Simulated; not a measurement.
# Timings for CH5BTe: r²SCAN and PBE0-DH

CH5BTe (SMILES B[Te]C) has 8 atoms, and is taken here as neutral and with spin multiplicity 3, which need not be its ground state. A run at the PBE0-DH/def2-mTZVPP level (99 basis functions) took 6.0 s, on 2 threads of an Intel Xeon 6975P-C (Granite Rapids). Every run below took under ten seconds.

Neighbour distances: C–Te 2.14 Å, B–Te 2.09 Å, C–H 1.09 Å, B–H 1.19 Å. Single point with forces, run with an electronic-structure code. Settings: def2-mTZVPP (99 functions); unrestricted; core potential. PBE0-DH (6 frozen orbitals) took 6.0 s on 2 threads of an Intel Xeon 6975P-C (Granite Rapids). Result: energy −333.69733 hartree.

Another geometry was used too. Neighbour distances: C–Te 2.17 Å, B–Te 2.08 Å, C–H 1.08 Å, B–H 1.17 Å. Single point, computed with an electronic-structure code. Settings: def2-SVP (79 functions); unrestricted; no search from other starts; core potential. r²SCAN-D4 took 6.9 s on 1 thread of an Arm Neoverse N1. Result: energy −333.85078 hartree.

The PBE0-DH/def2-mTZVPP run was launched with `dft run in.yaml --threads 2 --pin off --events-out ev --progress --plain --max-ram 4352MiB`.

Times are wall-clock times, each measured once on a host shared with other jobs, which makes it rough. The times of the program are those of a development build of December 2026. Unless noted, its times include a search for a lower state from other starts. Results belong to these settings; their convergence is not shown here.
